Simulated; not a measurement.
# What PBE and r²SCAN cost for CdZn3Te4

The system is a crystal of composition CdZn3Te4. A run at the r²SCAN level (8 atoms, 6×4×4 k mesh) finished in 21 s, on 4 threads of an Intel Xeon 6975P-C (Granite Rapids), building on an earlier run.

Cell: 8 atoms, space group Pmm2, edges of 4.438, 8.899 and 6.294 Å, angles of 90°, 31.07 Å³ per atom. Single points, run with an electronic-structure code. Settings: no spin polarisation. Each one ran with 4 threads of an Intel Xeon 6975P-C (Granite Rapids).

| Method | Basis | k mesh | Gap (eV) | Pressure (GPa) | Largest force (eV/Å) | Wall time | Notes |
| --- | --- | --- | --- | --- | --- | --- | --- |
| PBE | PAW, 420 eV | 4×2×4 | 0.87 | 0.1 | 0.012 | 3.5 s | also forces and stress |
| r²SCAN | PAW, 500 eV | 6×4×4 | 1.40 | – | – | 21 s | started from an earlier run; also analysis of states |

No ratio is drawn from the two times, since the runs differ in settings.

The r²SCAN run was launched with `dft run input.yaml --threads 4 --pin off --max-ram 8192MiB --backend cpu --events-out ev --progress --plain --runs-dir out`.

Times are wall-clock times, each measured once on a shared host, where other jobs can slow it. The times of the program are those of a development build of December 2026. Gaps are read on the k mesh, which can miss the band edges. The results hold for the settings shown, and need not be converged.
